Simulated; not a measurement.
# C5H9Cl2F: results and run times by method

C5H9Cl2F (SMILES CCC(C)(Cl)C(F)Cl) has 17 atoms, and is taken here as neutral and with spin multiplicity 1. A run at the CCSD(T)/def2-SVP level (165 basis functions) took 68 s, on 4 threads of an Arm Neoverse V1.

Neighbour distances: C–Cl 1.82 to 1.85 Å, C–F 1.36 Å, C–C 1.52 to 1.54 Å, C–H 1.11 Å. Single points, computed with an electronic-structure code. Hardware for each run: 4 threads of an Arm Neoverse V1.
- MP2 (def2-TZVPP, 396 functions; 16 frozen orbitals): 16 s; energy −1214.65661 hartree, correlation energy −1.50182 hartree
- CCSD(T) (def2-SVP, 165 functions; 16 frozen orbitals): 68 s; energy −1213.79163 hartree, correlation energy −1.28788 hartree

No cost ratio is given, since the runs differ in settings.

Another geometry was used too. Neighbour distances: C–Cl 1.78 to 1.81 Å, C–F 1.36 Å, C–C 1.52 to 1.53 Å, C–H 1.09 Å. Single point, computed with an electronic-structure code. Settings: def2-SVP (165 functions); no search from other starts. r²SCAN-D4 took 2.5 s on 4 threads of an Arm Neoverse V1. Result: energy −1215.47846 hartree.

The CCSD(T)/def2-SVP run was launched with `dft run input.yaml --threads 4 --pin off --max-ram 7830MiB --events-out events.jsonl --progress --plain --runs-dir runs`.

Each time is the wall time of a single run on a host shared with other jobs, which makes it rough. The times of the program are those of a development build of December 2026. Unless noted, its times include a search for a lower state from other starts. The results hold for the settings shown, and need not be converged.
